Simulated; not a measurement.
# The cost of calculations on C3H2FMg

C3H2FMg (SMILES [F][Mg][c]1c[cH+]1) has 7 atoms, and is taken here with a charge of +1 and with spin multiplicity 3, which need not be its ground state. A run at the PBE0/def2-TZVPD level (204 basis functions) took 33 s, on 1 thread of an Arm Neoverse V2. Every run below took under a minute.

Neighbour distances: Mg–F 1.74 Å, Mg–C 2.15 Å, C–C 1.35 to 1.39 Å, C–H 1.09 Å. Single point, run with an electronic-structure code. Settings: def2-TZVPD (204 functions); unrestricted. PBE0 took 33 s on 1 thread of an Arm Neoverse V2. Result: energy −414.72522 hartree.

Another geometry was used too. Neighbour distances: Mg–F 1.68 Å, Mg–C 2.10 Å, C–C 1.37 to 1.39 Å, C–H 1.07 Å. Single point, computed with an electronic-structure code. Settings: def2-SVP (84 functions); unrestricted; no search from other starts. r²SCAN-D4 took 5.1 s on 1 thread of an Arm Neoverse V2. Result: energy −414.60875 hartree.

The PBE0/def2-TZVPD run was launched with `dft run input.yaml --threads 1 --pin off --max-ram 2610MiB --events-out events.jsonl --progress --plain --runs-dir runs`.

Times are wall-clock times, each measured once on a host shared with other jobs, which makes it rough. The program was a development build of December 2026, and later builds may differ in speed. Unless noted, its times include a search for a lower state from other starts. Results belong to these settings; their convergence is not shown here.
